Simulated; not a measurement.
# The cost of calculations on MoCl

MoCl has 2 atoms, and is taken here as neutral and with spin multiplicity 8, which need not be its ground state. A run at the CCSDT(Q)/def2-SVP level (49 basis functions) finished in 43 s, on 1 thread of an Arm Neoverse V1. Every run below took under a minute.

Neighbour distances: Mo–Cl 2.28 Å. Single points, computed with an electronic-structure code. Settings: unrestricted; core potential.

| Method | Basis | Energy (hartree) | Correlation energy (hartree) | Dipole (D) | Wall time | Hardware | Notes |
| --- | --- | --- | --- | --- | --- | --- | --- |
| BLYP | def2-SVP (49 functions) | −527.97416 | – | – | 13 s | 1 thread, Arm Neoverse V1 |  |
| PBE | def2-SVP (49 functions) | −527.84804 | – | – | 9.5 s | 1 thread, Arm Neoverse V1 |  |
| r²SCAN | def2-SVP (49 functions) | −528.03882 | – | 4.33 | 17 s | 1 thread, Arm Neoverse V1 | also forces |
| HF | def2-SVP (49 functions) | −526.79226 | – | – | 1.1 s | 1 thread, Arm Neoverse V1 |  |
| B3LYP | def2-SVP (49 functions) | −528.05079 | – | – | 2.6 s | 1 thread, Arm Neoverse V1 |  |
| HSE06 | def2-SVP (49 functions) | −527.85940 | – | – | 3.2 s | 1 thread, Arm Neoverse V1 |  |
| ωB97M-V | def2-SVP (49 functions) | −527.90769 | – | 4.74 | 19 s | 1 thread, Arm Neoverse V1 | also forces |
| B2PLYP | def2-SVP (49 functions) | −527.68384 | – | – | 4.2 s | 1 thread, Arm Neoverse V1 | 9 frozen orbitals |
| RPA@PBE | def2-SVP (49 functions) | −527.10851 | −0.33612 | – | 15 s | 1 thread, Arm Neoverse V1 | 9 frozen orbitals |
| CCSD(T) | def2-SVP (49 functions) | −526.99391 | −0.20165 | – | 14 s | 1 thread, Arm Neoverse V1 | 9 frozen orbitals; also forces |
| CCSD(T) | def2-TZVPP (98 functions) | −527.26876 | −0.29204 | – | 35 s | 1 × NVIDIA H100 + 2 threads, AMD EPYC 7R13 (Zen 3) | 9 frozen orbitals |
| CCSDT(Q) | def2-SVP (49 functions) | −526.99460 | −0.20233 | – | 43 s | 1 thread, Arm Neoverse V1 | 9 frozen orbitals |

No ratio to PBE/def2-SVP is drawn for the higher levels, because of different hardware or settings or searches for a lower state. CCSDT(Q)/def2-SVP lies 0.69 millihartree below CCSD(T)/def2-SVP.

The CCSDT(Q)/def2-SVP run was launched with `dft run in.yaml --threads 1 --pin off --events-out ev --progress --plain --max-ram 2393MiB`.

Each time is the wall time of a single run on a host shared with other jobs, which makes it rough. Other jobs may have used the GPU too. The program was a development build of December 2026, and later builds may differ in speed. Unless noted, its times include a search for a lower state from other starts. Results belong to these settings; their convergence is not shown here.
